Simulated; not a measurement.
# How long does r²SCAN take for CH3BeBrSi?

CH3BeBrSi (SMILES [Br][Be-]1[CH2][SiH+]1) has 7 atoms, and is taken here as neutral and with spin multiplicity 1. A run at the r²SCAN-D4/def2-SVP level (88 basis functions) needed 1.6 s, on 2 threads of an Arm Neoverse V1. Every run below took under ten seconds.

Neighbour distances include: Be–Br 2.00 Å, Si–C 1.88 Å, Be–Si 2.18 Å, Be–C 1.74 Å. Single points, computed with an electronic-structure code. Each one ran with 2 threads of an Arm Neoverse V1.

| Method | Basis | Energy (hartree) | Wall time | Notes |
| --- | --- | --- | --- | --- |
| r²SCAN-D4 | def2-SVP (88 functions) | −2917.76561 | 1.6 s | no search from other starts |
| HF | STO-3G (40 functions) | −2883.86413 | 0.16 s |  |

No cost ratio is given, since the runs differ in settings.

The r²SCAN-D4/def2-SVP run was launched with `dft run input.yaml --threads 2 --pin off --max-ram 4350MiB --events-out events.jsonl --progress --plain --runs-dir runs`.

Times are wall-clock times, each measured once on a host shared with other jobs, which makes it rough. The times of the program are those of a development build of December 2026. Unless noted, its times include a search for a lower state from other starts. The results hold for the settings shown, and need not be converged.
